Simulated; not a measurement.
# How long does r²SCAN take for GaBSi2H4?

GaBSi2H4 has 8 atoms, and is taken here as neutral and with spin multiplicity 1. A run at the r²SCAN-D4/def2-SVP level (102 basis functions) needed 1.9 s, on 1 thread of an Intel Xeon 6975P-C (Granite Rapids). Every run below took under ten seconds.

Neighbour distances: Ga–Si 2.74 to 2.75 Å, Ga–B 2.17 Å, Si–Si 2.26 Å, B–H 1.19 Å. No bond of normal length joins GaBSi2H3 and H, which come within 2.13 Å. Single points, run with an electronic-structure code. Hardware for each run: 1 thread of an Intel Xeon 6975P-C (Granite Rapids).

| Method | Basis | Energy (hartree) | HOMO–LUMO gap (eV) | Wall time | Notes |
| --- | --- | --- | --- | --- | --- |
| r²SCAN-D4 | def2-SVP (102 functions) | −2530.40259 | 1.35 | 1.9 s | no search from other starts |
| HF | STO-3G (45 functions) | −2498.49678 | – | 0.91 s |  |

No ratio is drawn from the two times, since the runs differ in settings.

The r²SCAN-D4/def2-SVP run was launched with `dft run input.yaml --threads 1 --pin off --max-ram 2610MiB --events-out events.jsonl --progress --plain --runs-dir runs`.

Each time is the wall time of a single run on a shared host, where other jobs can slow it. The times of the program are those of a development build of December 2026. Unless noted, its times include a search for a lower state from other starts. Results belong to these settings; their convergence is not shown here.
